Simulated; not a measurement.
# What r²SCAN and CCSD(T) cost for C4H8BCl

C4H8BCl (SMILES BC1(Cl)CCC1) has 14 atoms, and is taken here as neutral and with spin multiplicity 1. A run at the CCSD(T)/def2-SVP level (128 basis functions) needed 19 s, on 2 threads of an Intel Xeon Platinum 8259CL (Cascade Lake). Every run below took under a minute.

Neighbour distances include: C–Cl 1.81 Å, C–C 1.54 to 1.58 Å, B–C 1.55 Å, C–H 1.10 to 1.11 Å. Single points, run with an electronic-structure code. Each one ran with 2 threads of an Intel Xeon Platinum 8259CL (Cascade Lake).
- MP2 (def2-TZVPP, 309 functions; 10 frozen orbitals): 13 s; energy −641.30574 hartree, correlation energy −0.96996 hartree
- CCSD(T) (def2-SVP, 128 functions; 10 frozen orbitals): 19 s; energy −640.85297 hartree, correlation energy −0.87101 hartree

No cost ratio is given, since the runs differ in settings.

Another geometry was used too. Neighbour distances include: C–Cl 1.80 Å, C–C 1.53 to 1.55 Å, B–C 1.57 Å, C–H 1.09 Å. Single point, run with an electronic-structure code. Settings: def2-SVP (128 functions); no search from other starts. r²SCAN-D4 took 3.0 s on 2 threads of an Intel Xeon Platinum 8259CL (Cascade Lake). Result: energy −641.80904 hartree, HOMO–LUMO gap 4.28 eV.

The CCSD(T)/def2-SVP run was launched with `dft run input.yaml --threads 2 --pin off --max-ram 5220MiB --events-out events.jsonl --progress --plain --runs-dir runs`.

Each time is the wall time of a single run on a host shared with other jobs, which makes it rough. The times of the program are those of a development build of December 2026. Unless noted, its times include a search for a lower state from other starts. The results hold for the settings shown, and need not be converged.
